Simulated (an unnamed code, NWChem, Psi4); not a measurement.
What PBE and CCSD(T) cost for HgF2

HgF2 has 3 atoms, and is taken here as neutral and with spin multiplicity 1. A run at the CCSD(T)/def2-TZVPP level (121 basis functions) finished in 2.8 s in the unnamed code, on 4 threads of an Intel Xeon Platinum 8488C (Sapphire Rapids), building on an earlier run.

Neighbour distances: Hg–F 1.92 Å. Single points, run with the unnamed code. Settings: no search from other starts; core potential; started from an earlier run. Each one ran with 4 threads of an Intel Xeon Platinum 8488C (Sapphire Rapids).

Method      Basis                       Energy (hartree)  Correlation energy (hartree)  HOMO–LUMO gap (eV)  Wall time  Notes
PBE-D4      def2-TZVP (105 functions)   −353.11105        –                             4.87                0.40 s
revPBE-D4   def2-TZVP (105 functions)   −353.27648        –                             4.89                0.40 s
B97M-V      def2-TZVP (105 functions)   −353.17650        –                             5.66                1.2 s
r²SCAN-D4   def2-TZVP (105 functions)   −353.24447        –                             5.50                0.70 s
BHLYP-D4    def2-TZVP (105 functions)   −353.04802        –                             10.76               0.50 s
r²SCANh-D4  def2-TZVP (105 functions)   −353.20635        –                             6.62                0.75 s
ωB97X-V     def2-TZVP (105 functions)   −353.15273        –                             12.60               1.1 s
PBE-QIDH    def2-TZVP (105 functions)   −352.84834        –                             –                   0.80 s     2 frozen orbitals
MP2         def2-TZVP (105 functions)   −352.41873        −0.95175                      –                   0.40 s     2 frozen orbitals
RPA@PBE     def2-TZVP (105 functions)   −352.73089        −1.32426                      –                   0.80 s     2 frozen orbitals
CCSD(T)     def2-TZVPP (121 functions)  −352.61758        −1.14796                      –                   2.8 s      2 frozen orbitals

No ratio to PBE-D4/def2-TZVP is drawn for the higher levels, because of different settings or a start from an earlier run.

Another geometry was used too. Neighbour distances: Hg–F 1.85 Å. Single points, computed with Psi4 1.11. Settings: core potential.

Method   Basis                       Energy (hartree)  Correlation energy (hartree)  HOMO–LUMO gap (eV)  Dipole (D)  Hardware                                                     Notes
BP86     def2-SVP (60 functions)     −353.12397        –                             5.38                0.10        1 thread, Intel Xeon Platinum 8581C (Emerald Rapids)         also forces
r²SCAN   def2-SVP (60 functions)     −352.96957        –                             6.04                0.11        1 thread, Intel Xeon Platinum 8223CL (Skylake/Cascade Lake)  also forces
HF       def2-SVP (60 functions)     −351.19286        –                             16.44               0.17        1 thread, Intel Xeon 6975P-C (Granite Rapids)                also forces
M06-2X   def2-SVP (60 functions)     −352.79142        –                             11.33               0.14        1 thread, Intel Xeon Platinum 8223CL (Skylake/Cascade Lake)  also forces
B2PLYP   def2-SVP (60 functions)     −352.61524        –                             –                   –           1 thread, Intel Xeon Platinum 8223CL (Skylake/Cascade Lake)  2 frozen orbitals; density fitting for correlation
MP2      def2-TZVPP (121 functions)  −352.61932        −1.15517                      –                   –           1 thread, Intel Xeon 6975P-C (Granite Rapids)                2 frozen orbitals; density fitting; density fitting for correlation
CCSD(T)  def2-SVP (60 functions)     −351.92358        −0.73072                      –                   –           1 thread, Intel Xeon 6975P-C (Granite Rapids)                2 frozen orbitals

The geometry is the same as just above. Single points with forces, run with NWChem 7.3.0. Settings: def2-SVP (60 functions); core potential. Each run used 1 thread of an Intel Xeon Platinum 8488C (Sapphire Rapids).

Method  Energy (hartree)  HOMO–LUMO gap (eV)  Dipole (D)
BP86    −353.12398        –                   0.10
TPSS    −352.95700        5.62                0.10
HF      −351.19286        16.44               0.17
PBE0    −352.78793        8.36                0.12

The CCSD(T)/def2-TZVPP run was launched with:
    dft run in.yaml --threads 4 --pin off --events-out ev --progress --plain --max-ram 3916MiB

Times are wall-clock times, each measured once on a shared host, where other jobs can slow it. The times of the unnamed code are those of a development build of December 2026. Results belong to these settings; their convergence is not shown here.
